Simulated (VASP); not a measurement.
# KBi2O4I: results and run times by method

The system is a crystal of composition KBi2O4I. A run at the r²SCAN level (8 atoms, 9×9×4 k mesh) took 20 min in VASP, with 1 MPI rank on an AMD EPYC (Zen 5).

Cell: 8 atoms, space group P4/mmm, edges of 3.972, 3.972 and 9.723 Å, angles of 90°, 19.17 Å³ per atom. Single point with forces, stress and fields on a grid, computed with VASP 6.6.1. Settings: plane waves to 660 eV with PAW (Bi_d, I, K_sv, O); a 9×9×4 k mesh; no spin polarisation. r²SCAN took 20 min with 1 MPI rank on an AMD EPYC (Zen 5). Result: no gap, pressure 0.9 GPa, largest force 2.398 eV/Å.

The forces show that the atoms are well away from equilibrium. The time of r²SCAN includes a first step with PBE, which took 5.1 min.

Another cell: 8 atoms, space group P4/mmm, edges of 3.992, 3.992 and 9.792 Å, angles of 90°, 19.51 Å³ per atom. Single point with forces and stress, computed with VASP 6.6.1. Settings: plane waves to 520 eV with PAW (Bi_d, I, K_sv, O); a 9×9×4 k mesh; no spin polarisation. LDA took 5.6 min with 1 MPI rank on an Intel Xeon Platinum 8375C (Ice Lake). Result: no gap, pressure −4.0 GPa, largest force 2.384 eV/Å.

The forces show that the atoms are well away from equilibrium.

Each step of the r²SCAN run was launched with `mpirun -np 1 vasp_std > vasp.out`.

Times are wall-clock times, each measured once on a host shared with other jobs, which makes it rough. The results hold for the settings shown, and need not be converged.
